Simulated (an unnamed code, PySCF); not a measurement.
# What r²SCAN and CCSD(T) cost for C6H5ClOS

C6H5ClOS (SMILES Cc1ccsc1C(=O)Cl) has 14 atoms, and is taken here as neutral and with spin multiplicity 1. A run at the CCSD(T)/def2-SVP level (159 basis functions) took 68 s in the unnamed code, on 4 threads of an Arm Neoverse V1.

Neighbour distances include: C–Cl 1.82 Å, C–S 1.72 to 1.74 Å, C–O 1.19 Å, C–C 1.38 to 1.50 Å. Single points, run with the unnamed code. Each run used 4 threads of an Arm Neoverse V1.

| Method | Basis | Energy (hartree) | Correlation energy (hartree) | Wall time | Notes |
| --- | --- | --- | --- | --- | --- |
| MP2 | def2-TZVPP (371 functions) | −1163.69375 | −1.55457 | 20 s | 17 frozen orbitals |
| CCSD(T) | def2-SVP (159 functions) | −1162.84094 | −1.34503 | 68 s | 17 frozen orbitals |

No cost ratio is given, since the runs differ in settings.

Another geometry was used too. Neighbour distances include: C–Cl 1.79 Å, C–S 1.71 to 1.74 Å, C–O 1.19 Å, C–C 1.36 to 1.49 Å. NMR calculation with field gradients, run with PySCF 2.14.0 (with in-house routines). Settings: pcSseg-1 (192 functions); density fitting; PBE0. Result: mean C shielding 58.5 ppm, mean H shielding 27.13 ppm, HOMO–LUMO gap 5.33 eV.

Another geometry was used too. Neighbour distances include: C–Cl 1.78 Å, C–S 1.70 to 1.75 Å, C–O 1.19 Å, C–C 1.36 to 1.49 Å. Single point, run with the unnamed code. Settings: def2-SVP (159 functions); no search from other starts. r²SCAN-D4 took 3.6 s on 4 threads of an Arm Neoverse V1. Result: energy −1164.55458 hartree.

The CCSD(T)/def2-SVP run was launched with `dft run input.yaml --threads 4 --pin off --max-ram 7830MiB --events-out events.jsonl --progress --plain --runs-dir runs`.

Each time is the wall time of a single run on a host shared with other jobs, which makes it rough. The times of the unnamed code are those of a development build of December 2026. Unless noted, its times include a search for a lower state from other starts. Results belong to these settings; their convergence is not shown here.
